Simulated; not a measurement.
# How long does CCSD(T) take for CH6AlFSSi?

CH6AlFSSi (SMILES [F][Al]([SH])[CH2][SiH3]) has 11 atoms, and is taken here as neutral and with spin multiplicity 1. A run at the CCSD(T)/def2-TZVPP level (272 basis functions) needed 3.1 min, on 4 threads of an Arm Neoverse V1. Every run below took under five minutes.

Neighbour distances include: Al–S 2.17 Å, Al–F 1.65 Å, Si–C 1.87 Å, Al–C 1.93 Å. Single points, run with an electronic-structure code. Each run used 4 threads of an Arm Neoverse V1.

| Method | Basis | Energy (hartree) | Correlation energy (hartree) | HOMO–LUMO gap (eV) | Dipole (D) | Wall time | Notes |
| --- | --- | --- | --- | --- | --- | --- | --- |
| LDA | def2-TZVPP (272 functions) | −1067.27477 | – | 5.21 | – | 1.6 s |  |
| BLYP-D4 | def2-TZVPP (272 functions) | −1071.88040 | – | 5.23 | – | 2.6 s |  |
| B97M-V | def2-TZVPP (272 functions) | −1071.63496 | – | 5.84 | – | 11 s |  |
| r²SCAN-D4 | def2-TZVPP (272 functions) | −1071.75825 | – | 5.97 | 2.19 | 6.5 s | also forces |
| HSE06-D4 | def2-TZVPP (272 functions) | −1071.35784 | – | 6.56 | – | 4.4 s |  |
| LC-ωPBE | def2-TZVPP (272 functions) | −1071.53581 | – | 12.11 | – | 3.4 s |  |
| PBE0-D4 | def2-TZVPP (272 functions) | −1071.38524 | – | 7.33 | – | 4.2 s |  |
| B2PLYP | def2-TZVPP (272 functions) | −1071.44612 | – | – | – | 7.0 s | 17 frozen orbitals |
| MP2 | def2-QZVPP (504 functions) | −1070.32512 | −0.87338 | – | – | 27 s | 17 frozen orbitals |
| RPA@PBE | def2-TZVPP (272 functions) | −1070.71543 | −1.36323 | – | – | 6.5 s | 17 frozen orbitals |
| CCSD(T) | def2-TZVPP (272 functions) | −1070.30925 | −0.89181 | – | – | 3.1 min | 17 frozen orbitals |

With matching settings and hardware, B2PLYP/def2-TZVPP took about 4.4 times as long as LDA/def2-TZVPP, RPA@PBE/def2-TZVPP about 4.1 times and CCSD(T)/def2-TZVPP about 120 times. No ratio to LDA/def2-TZVPP is drawn for r²SCAN-D4/def2-TZVPP or MP2/def2-QZVPP, since the runs differ in settings.

The CCSD(T)/def2-TZVPP run was launched with `dft run in.yaml --threads 4 --pin off --events-out ev --progress --plain --max-ram 10444MiB`.

Times are wall-clock times, each measured once on a shared host, where other jobs can slow it. The program was a development build of December 2026, and later builds may differ in speed. Unless noted, its times include a search for a lower state from other starts. The results hold for the settings shown, and need not be converged.
